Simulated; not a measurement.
# Timings for BN2H2SOF: PBE, CCSD(T) and more

BN2H2SOF (SMILES FBS.N#[N+][O-]) has 8 atoms, and is taken here as neutral and with spin multiplicity 1. A run at the CCSD(T)/6-31G* level (98 basis functions) finished in 26 s, on 1 thread of an Intel Xeon at 2.5 GHz (Skylake/Cascade Lake). Every run below took under a minute.

Neighbour distances include: B–S 1.78 Å, N–O 1.15 Å, N–N 1.11 Å, B–F 1.32 Å. No bond of normal length joins N2O and BH2SF, which come within 2.24 Å. Single points, run with an electronic-structure code. Settings: 6-31G* (98 functions). Each run used 1 thread of an Intel Xeon at 2.5 GHz (Skylake/Cascade Lake).

| Method | Energy (hartree) | Correlation energy (hartree) | Wall time | Notes |
| --- | --- | --- | --- | --- |
| PBE-D4 | −708.31112 | – | 3.9 s |  |
| SVWN5 | −705.12064 | – | 2.3 s |  |
| B97M-V | −708.63721 | – | 16 s |  |
| HF | −706.55370 | – | 2.7 s |  |
| B3LYP-D4 | −708.82268 | – | 5.4 s |  |
| HSE06 | −708.30934 | – | 4.8 s |  |
| ωB97M-V | −708.68437 | – | 18 s |  |
| B2PLYP | −708.38904 | – | 7.5 s | 10 frozen orbitals |
| MP2 | −707.43748 | −0.88378 | 3.6 s | 10 frozen orbitals |
| RPA@PBE | −707.81182 | −1.31960 | 6.3 s | 10 frozen orbitals |
| CCSD(T) | −707.48329 | −0.92959 | 26 s | 10 frozen orbitals |

With matching settings and hardware, B2PLYP took about 1.9 times as long as PBE-D4, MP2 about as long and RPA@PBE about 1.6 times. No ratio to PBE-D4 is drawn for CCSD(T), since the runs differ in settings. MP2 gives 95 % of the correlation energy of CCSD(T).

The CCSD(T) run was launched with `dft run run.yaml --threads 1 --pin off --max-ram 2610MiB --events-out events.jsonl --progress --plain --runs-dir runs`.

Times are wall-clock times, each measured once on a host shared with other jobs, which makes it rough. The program was a development build of December 2026, and later builds may differ in speed. Unless noted, its times include a search for a lower state from other starts. Results belong to these settings; their convergence is not shown here.
